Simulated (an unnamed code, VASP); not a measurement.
# How long does r²SCAN take for Ti3PbO8?

The system is a crystal of composition Ti3PbO8. A relaxation of cell and atoms at the r²SCAN+U level (12 atoms, 8×6×8 k mesh) needed 4.6 min in the unnamed code, on 2 threads of an Intel Xeon 6975P-C (Granite Rapids).

Starting cell: 12 atoms, space group C222, edges of 5.521, 5.521 and 5.683 Å, angles of 90°, 119.1° and 90°, 12.62 Å³ per atom. Relaxation of cell and atoms, computed with the unnamed code. Settings: plane waves to 500 eV with PAW; an 8×6×8 k mesh; no spin polarisation. r²SCAN+U (U = 4 eV on Ti) took 4.6 min on 2 threads of an Intel Xeon 6975P-C (Granite Rapids). Result: relaxed volume 12.71 Å³/atom, gap 2.73 eV.

Another cell: 12 atoms, space group C222, edges of 5.511, 5.525 and 5.848 Å, angles of 90°, 118.1° and 90°, 13.09 Å³ per atom. Single point with forces and stress, run with VASP 6.6.1. Settings: plane waves to 600 eV with PAW (O, Pb_d, Ti_sv); an 8×6×8 k mesh; no spin polarisation; PBE-D4+U (U = 4 eV on Ti). Result: gap 2.11 eV, pressure −0.2 GPa, largest force 0.292 eV/Å.

The r²SCAN+U run was launched with `dft run input.yaml --threads 2 --pin off --max-ram 5120MiB --backend cpu --events-out ev --progress --plain --runs-dir out`.

Times are wall-clock times, each measured once on a host shared with other jobs, which makes it rough. The times of the unnamed code are those of a development build of December 2026. Gaps are read on the k mesh, which can miss the band edges. The results hold for the settings shown, and need not be converged.
